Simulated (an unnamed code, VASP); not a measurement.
Timings for YB2: PBE and r²SCAN

The system is a crystal of composition YB2. A run at the r²SCAN level (3 atoms, 11×11×11 k mesh) needed 79 s in VASP, with 1 MPI rank on an Intel Xeon Platinum 8488C (Sapphire Rapids).

Starting cell: 3 atoms, space group Fm-3m, edges of 4.119 Å, angles of 60°, 16.48 Å³ per atom. Relaxation of cell and atoms, run with the unnamed code. Settings: plane waves to 420 eV with PAW; a 14×14×14 k mesh; no spin polarisation; PBE. Result: relaxed volume 16.52 Å³/atom, no gap.

Another cell: 3 atoms, space group Fm-3m, edges of 3.649 Å, angles of 60°, 11.45 Å³ per atom. Single point, run with VASP 6.6.1. Settings: plane waves to 550 eV with PAW (B, Y_sv); an 11×11×11 k mesh; no spin polarisation. r²SCAN took 79 s with 1 MPI rank on an Intel Xeon Platinum 8488C (Sapphire Rapids). Result: no gap, pressure 58.6 GPa.

The time of r²SCAN includes a first step with PBE, which took 16 s.

Each step of the r²SCAN run was launched with:
    mpirun -np 1 vasp_std > vasp.out

Times are wall-clock times, each measured once on a host shared with other jobs, which makes it rough. Results belong to these settings; their convergence is not shown here.
